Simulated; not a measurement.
# The cost of calculations on C5H14Sn

C5H14Sn has 20 atoms, and is taken here as neutral and with spin multiplicity 1. A run at the RPA@PBE/def2-TZVP level (289 basis functions) finished in 12 s, on 4 threads of an Arm Neoverse V2, building on an earlier run.

Neighbour distances: Sn–C 2.16 to 2.17 Å, C–C 1.53 Å, Sn–H 1.72 Å, C–H 1.10 to 1.11 Å. Single points, computed with an electronic-structure code. Settings: no search from other starts. Each one ran with 4 threads of an Arm Neoverse V2.

| Method | Basis | Energy (hartree) | Correlation energy (hartree) | HOMO–LUMO gap (eV) | Dipole (D) | Wall time | Notes |
| --- | --- | --- | --- | --- | --- | --- | --- |
| LDA | def2-TZVP (289 functions) | −411.05221 | – | 6.08 | – | 2.0 s | core potential; started from an earlier run |
| PBE-D4 | def2-TZVP (289 functions) | −413.02751 | – | 6.10 | 0.86 | 4.1 s | core potential; started from an earlier run; also forces |
| r²SCAN-D4 | def2-TZVP (289 functions) | −413.26636 | – | 6.82 | – | 7.0 s | core potential; started from an earlier run |
| HF | STO-3G (66 functions) | −6158.52519 | – | 19.82 | – | 0.40 s |  |
| B3LYP-D4 | def2-TZVP (289 functions) | −413.42525 | – | 7.50 | – | 5.5 s | core potential; started from an earlier run |
| BHLYP-D4 | def2-TZVP (289 functions) | −413.12482 | – | 9.59 | – | 5.5 s | core potential; started from an earlier run |
| PBE0-D4 | def2-TZVP (289 functions) | −413.08002 | – | 7.96 | – | 6.5 s | core potential; started from an earlier run |
| MP2 | def2-TZVP (289 functions) | −412.07959 | −1.19014 | – | – | 6.0 s | 9 frozen orbitals; core potential; started from an earlier run |
| RPA@PBE | def2-TZVP (289 functions) | −412.76393 | −1.94142 | – | – | 12 s | 9 frozen orbitals; core potential; started from an earlier run |

No ratio to PBE-D4/def2-TZVP is drawn for the higher levels, since the runs differ in settings.

The RPA@PBE/def2-TZVP run was launched with `dft run in.yaml --threads 4 --pin off --events-out ev --progress --plain --max-ram 4787MiB`.

Times are wall-clock times, each measured once on a host shared with other jobs, which makes it rough. The program was a development build of December 2026, and later builds may differ in speed. The results hold for the settings shown, and need not be converged.
